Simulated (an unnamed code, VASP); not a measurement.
# The cost of calculations on Sn3Si29

The system is a periodic cell of composition Sn3Si29. A run at the HSE06+SOC level (128 atoms, 1×1×1 k mesh) finished in 11 min in the unnamed code, on one NVIDIA GB200 GPU and 8 threads of an Arm Neoverse V2.

Cell: 128 atoms, space group P1, edges of 15.648 Å, angles of 60°, 21.17 Å³ per atom. Single point with forces, populations and analysis of states, computed with the unnamed code. Settings: plane waves to 420 eV with PAW; a 1×1×1 k mesh; noncollinear spin. HSE06+SOC took 11 min on one NVIDIA GB200 GPU and 8 threads of an Arm Neoverse V2. Result: gap 1.07 eV, largest force 0.185 eV/Å.

The cell is the same as above. Single point with forces, stress and fields on a grid, run with VASP 6.6.1. Settings: plane waves to 500 eV with PAW (Si, Sn_d); a 1×1×1 shifted k mesh; no spin polarisation; symmetry off; PBEsol. Result: gap 0.90 eV, pressure 0.1 GPa, largest force 0.039 eV/Å.

A busy host probably lengthened the run of PBEsol.

The HSE06+SOC run was launched with `dft run in.yaml --threads 8 --pin off --max-ram 118750MiB --runs-dir r --events-out ev --progress --plain --backend cuda --devices 0, --max-vram 170GiB`.

Times are wall-clock times, each measured once on a host shared with other jobs, which makes it rough. Other jobs may have used the GPU too. The times of the unnamed code are those of a development build of December 2026. With spin, its times can include a search for a lower state. Gaps are read on the k mesh, which can miss the band edges. The results hold for the settings shown, and need not be converged.
